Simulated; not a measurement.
# Si30As: results and run times by method

The system is a supercell of composition Si30As with a charge of −2 per cell. A run at the HSE06 level (31 atoms, 1×1×1 shifted k mesh) took 68 s, on 8 threads of an Arm Neoverse V1, building on an earlier run. Every run below took under five minutes.

Cell: 31 atoms, edges of 9.474 Å, angles of 109.5°, 21.12 Å³ per atom. Single points with forces, run with an electronic-structure code. Settings: a 1×1×1 shifted k mesh; spin-polarised; total moment held.
- PBE (plane waves to 550 eV with PAW (an earlier set)): 9.9 s on 8 threads of an Arm Neoverse V1; gap 0.15 eV, largest force 0.042 eV/Å, net moment 1.00 μB
- r²SCAN (plane waves to 500 eV with PAW (an earlier set)): 16 s on 8 threads of an Arm Neoverse V1; gap 0.30 eV, largest force 0.354 eV/Å, net moment 1.00 μB
- HSE06 (plane waves to 420 eV with PAW (an earlier set); started from an earlier run; also populations, field gradients and analysis of states): 68 s on 8 threads of an Arm Neoverse V1; largest force 0.332 eV/Å
- HSE06 (plane waves to 420 eV with PAW; started from an earlier run; also populations, field gradients and analysis of states): 87 s on one NVIDIA H100 GPU and 2 threads of an AMD EPYC 7R13 (Zen 3); largest force 0.330 eV/Å

No ratio to PBE is drawn for r²SCAN, HSE06 (CPU) or HSE06 (GPU), since the runs differ in hardware or settings. At one k point in this cell, the results of HSE06 (CPU) and HSE06 (GPU) may be off.

The HSE06 (CPU) run was launched with `dft run input.yaml --threads 8 --pin off --max-ram 18841MiB --backend cpu --events-out ev --progress --plain --runs-dir out`.

Times are wall-clock times, each measured once on a host shared with other jobs, which makes it rough. Other jobs may have used the GPU too. The program was a development build of December 2026, and later builds may differ in speed. With spin, its times can include a search for a lower state. Gaps lie between the cell's highest filled and lowest empty level on the k mesh. The 1×1×1 mesh is coarse, and a denser one would cost more. The results hold for the settings shown, and need not be converged.
